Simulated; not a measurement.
# KBeYF6 at 2 levels of theory: results, times and hardware

The system is a crystal of composition KBeYF6. A run at the r²SCAN level (18 atoms, 4×4×3 k mesh) needed 93 s, on 1 thread of an Arm Neoverse V1. Every run below took under five minutes.

Cell: 18 atoms, space group P2_1/m, edges of 6.464, 5.866 and 7.134 Å, angles of 90°, 112.9° and 90°, 13.84 Å³ per atom. Single points with forces, stress, populations and field gradients, computed with an electronic-structure code. Settings: a 4×4×3 k mesh; no spin polarisation. Hardware for each run: 1 thread of an Arm Neoverse V1.

| Method | Basis | Gap (eV) | Pressure (GPa) | Largest force (eV/Å) | Wall time | Notes |
| --- | --- | --- | --- | --- | --- | --- |
| PBE | PAW, 420 eV | 7.40 | −0.4 | 0.096 | 41 s |  |
| r²SCAN | PAW, 500 eV | 8.18 | −3.5 | 0.170 | 93 s | also fields on a grid |

No cost ratio is given, since the runs differ in settings.

The r²SCAN run was launched with `dft run input.yaml --threads 1 --pin off --max-ram 2560MiB --backend cpu --events-out ev --progress --plain --runs-dir out`.

Times are wall-clock times, each measured once on a shared host, where other jobs can slow it. The times of the program are those of a development build of December 2026. Gaps are read on the k mesh, which can miss the band edges. The results hold for the settings shown, and need not be converged.
